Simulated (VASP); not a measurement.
# How long does r²SCAN take for FeCl?

The system is a crystal of composition FeCl. A run at the r²SCAN level (2 atoms, 11×11×11 k mesh) took 76 s in VASP, with 1 MPI rank on an Intel Xeon.

Cell: 2 atoms, space group Fm-3m, edges of 3.752 Å, angles of 60°, 18.67 Å³ per atom. Single points, run with VASP 6.6.1. Settings: no spin polarisation.

| Method | Basis | k mesh | Gap (eV) | Pressure (GPa) | Wall time | Hardware | Notes |
| --- | --- | --- | --- | --- | --- | --- | --- |
| RPBE | PAW (Cl, Fe), 600 eV | 6×6×6 | none | −9.6 | 11 s | 1 MPI rank, AMD EPYC 9R14 (Zen 4) | also fields on a grid |
| r²SCAN | PAW (Cl, Fe), 660 eV | 11×11×11 | none | −13.6 | 76 s | 1 MPI rank, Intel Xeon |  |

No cost ratio is given, since the runs differ in hardware and settings. The time of r²SCAN includes a first step with PBE, which took 20 s.

Each step of the r²SCAN run was launched with `mpirun -np 1 vasp_std > vasp.out`.

Times are wall-clock times, each measured once on a host shared with other jobs, which makes it rough. Results belong to these settings; their convergence is not shown here.
